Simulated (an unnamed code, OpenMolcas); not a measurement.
Timings for GeH2OCl2: PBE, CCSD(T) and more

GeH2OCl2 has 6 atoms, and is taken here with a charge of +1 and with spin multiplicity 2. A run at the CCSD(T)/cc-pVDZ level (87 basis functions) finished in 71 s in the unnamed code, on 1 thread of an AMD EPYC 9R45 (Zen 5).

Neighbour distances: Ge–Cl 2.14 Å, Ge–O 1.75 Å, Ge–H 1.52 Å, O–H 0.96 Å. Single points, run with the unnamed code. Settings: cc-pVDZ (87 functions); unrestricted. Hardware for each run: 1 thread of an AMD EPYC 9R45 (Zen 5).

Method   Energy (hartree)  Correlation energy (hartree)  Wall time  Notes
PBE      −3072.75102       –                             9.9 s
SVWN5    −3066.86116       –                             5.7 s
r²SCAN   −3073.40830       –                             21 s
HF       −3070.08737       –                             16 s
HSE06    −3072.84430       –                             23 s
PBE0     −3072.86086       –                             17 s
ωB97M-V  −3073.30625       –                             1.9 min
B2PLYP   −3072.73099       –                             26 s       20 frozen orbitals
MP2      −3070.60479       −0.51742                      17 s       20 frozen orbitals
RPA@PBE  −3070.94992       −0.95584                      19 s       20 frozen orbitals
CCSD(T)  −3070.67694       −0.58957                      71 s       20 frozen orbitals

No ratio to PBE is drawn for the higher levels, because of different settings or searches for a lower state. MP2 gives 88 % of the correlation energy of CCSD(T). The T1 diagnostic reaches 0.064, so coupled cluster is less dependable here than usual.

The geometry is the same as above. Single points, run with OpenMolcas 26.06. Settings: cc-pVDZ (87 functions). Each one ran with 1 thread of an Intel Xeon 6975P-C (Granite Rapids).

Method   Energy (hartree)  Notes
PBE      −3072.75102       unrestricted
r²SCAN   −3073.40820       unrestricted
HF       −3070.08737       unrestricted
PBE0     −3072.86085       unrestricted
CCSD(T)  −3070.67733       20 frozen orbitals; restricted open-shell

The CCSD(T) (unnamed code) run was launched with:
    dft run job.yaml --threads 1 --pin off --max-ram 3480MiB --events-out events.jsonl --progress --plain --runs-dir runs

Each time is the wall time of a single run on a host shared with other jobs, which makes it rough. The times of the unnamed code are those of a development build of December 2026. Unless noted, its times include a search for a lower state from other starts. Results belong to these settings; their convergence is not shown here.
